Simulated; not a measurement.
# YCo3N4: results and run times by method

The system is a crystal of composition YCo3N4. A run at the r²SCAN level (8 atoms, 10×10×10 k mesh) took 59 s, on 1 thread of an Intel Xeon 6975P-C (Granite Rapids). Every run below took under five minutes.

Cell: 8 atoms, space group I-42m, edges of 4.881 Å, angles of 118.6°, 118.6° and 92.4°, 10.48 Å³ per atom. Single points with forces and stress, run with an electronic-structure code. Settings: a 10×10×10 k mesh; no spin polarisation. Each run used 1 thread of an Intel Xeon 6975P-C (Granite Rapids).

| Method | Basis | Gap (eV) | Pressure (GPa) | Largest force (eV/Å) | Wall time | Notes |
| --- | --- | --- | --- | --- | --- | --- |
| PBE | PAW, 420 eV | none | 0.0 | 0.000 | 2.5 min | also bands on a path, DOS, Bader charges, populations and fields on a grid |
| r²SCAN | PAW, 500 eV | none | −4.4 | 0.115 | 59 s |  |

No cost ratio is given, since the runs differ in settings.

The r²SCAN run was launched with `dft run input.yaml --threads 1 --pin off --max-ram 2560MiB --backend cpu --events-out ev --progress --plain --runs-dir out`.

Times are wall-clock times, each measured once on a shared host, where other jobs can slow it. The times of the program are those of a development build of December 2026. Results belong to these settings; their convergence is not shown here.
